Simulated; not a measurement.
The cost of calculations on CHNTe

CHNTe (SMILES N#C[TeH]) has 4 atoms, and is taken here as neutral and with spin multiplicity 3, which need not be its ground state. A run at the PBE0/def2-TZVPD level (142 basis functions) finished in 4.5 s, on 2 threads of an Arm Neoverse V1. Every run below took under ten seconds.

Neighbour distances: C–Te 2.05 Å, C–N 1.15 Å, Te–H 1.66 Å. Single point, computed with an electronic-structure code. Settings: def2-TZVPD (142 functions); unrestricted; core potential. PBE0 took 4.5 s on 2 threads of an Arm Neoverse V1. Result: energy −361.25526 hartree.

Another geometry was used too. Neighbour distances: C–Te 2.04 Å, C–N 1.14 Å, Te–H 1.64 Å. Single point, run with an electronic-structure code. Settings: def2-SVP (59 functions); unrestricted; no search from other starts; core potential. r²SCAN-D4 took 1.5 s on 2 threads of an Arm Neoverse V1. Result: energy −361.28077 hartree.

The PBE0/def2-TZVPD run was launched with:
    dft run input.yaml --threads 2 --pin off --max-ram 4350MiB --events-out events.jsonl --progress --plain --runs-dir runs

Times are wall-clock times, each measured once on a shared host, where other jobs can slow it. The program was a development build of December 2026, and later builds may differ in speed. Unless noted, its times include a search for a lower state from other starts. Results belong to these settings; their convergence is not shown here.
